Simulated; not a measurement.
# C14H42O5Si6: results and run times by method

C14H42O5Si6 has 67 atoms, and is taken here with a charge of −1 and with spin multiplicity 2. A run at the PBE0-D4/def2-SVP level (584 basis functions) finished in 17 s, on one NVIDIA H100 GPU and 2 threads of an AMD EPYC 7R13 (Zen 3). Every run below took under a minute.

Neighbour distances: Si–O 1.67 to 1.69 Å, Si–C 1.87 to 1.89 Å, C–H 1.11 Å. Single points, run with an electronic-structure code. Settings: unrestricted; no search from other starts. Each one ran with one NVIDIA H100 GPU and 2 threads of an AMD EPYC 7R13 (Zen 3).

| Method | Basis | Energy (hartree) | Wall time | Notes |
| --- | --- | --- | --- | --- |
| PBE-D4 | def2-SVP (584 functions) | −2669.19998 | 19 s | density fitting; started from an earlier run |
| B3LYP | STO-3G (191 functions) | −2640.19239 | 16 s |  |
| PBE0-D4 | def2-SVP (584 functions) | −2669.49340 | 17 s | density fitting |
| r²SCANh-D4 | def2-SVP (584 functions) | −2670.53490 | 18 s | density fitting; started from an earlier run |

No ratio to PBE-D4/def2-SVP is drawn for B3LYP/STO-3G, PBE0-D4/def2-SVP or r²SCANh-D4/def2-SVP, because of different settings or a start from an earlier run. The highest filled level lies above zero in at least one run, where the extra charge is then held only by the finite basis.

The PBE0-D4/def2-SVP run was launched with `dft run in.yaml --threads 2 --pin off --events-out ev --progress --plain --max-ram 32768MiB --backend cuda --devices 0, --max-vram 18GiB`.

Times are wall-clock times, each measured once on a shared host, where other jobs can slow it. Other jobs may have used the GPU too. The program was a development build of December 2026, and later builds may differ in speed. Results belong to these settings; their convergence is not shown here.
